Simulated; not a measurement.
# The cost of calculations on C2H5NSi

C2H5NSi has 9 atoms, and is taken here as neutral and with spin multiplicity 1. A run at the CCSD(T)/def2-TZVPP level (205 basis functions) needed 70 s, on 2 threads of an Arm Neoverse V1.

Neighbour distances: Si–C 1.88 Å, C–N 1.16 to 1.40 Å, Si–H 1.52 Å, C–H 1.09 Å. Single points, computed with an electronic-structure code. Settings: def2-TZVPP (205 functions). Hardware for each run: 2 threads of an Arm Neoverse V1.
- PBE-D4: 2.2 s; energy −423.13116 hartree
- r²SCAN-D4: 4.4 s; energy −423.33698 hartree
- B3LYP-D4: 2.6 s; energy −423.48151 hartree
- PBE0-D4: 2.7 s; energy −423.16201 hartree, HOMO–LUMO gap 4.85 eV
- ωB97M-V: 9.0 s; energy −423.35997 hartree
- CCSD(T) (8 frozen orbitals): 70 s; energy −422.71151 hartree, correlation energy −0.70496 hartree

At the same numerical settings on the same kind of machine, r²SCAN-D4 took about 2.0 times as long as PBE-D4, ωB97M-V about 4.1 times and CCSD(T) about 31 times.

The CCSD(T) run was launched with `dft run in.yaml --threads 2 --pin off --events-out ev --progress --plain --max-ram 4352MiB`.

Times are wall-clock times, each measured once on a shared host, where other jobs can slow it. The times of the program are those of a development build of December 2026. Unless noted, its times include a search for a lower state from other starts. Results belong to these settings; their convergence is not shown here.
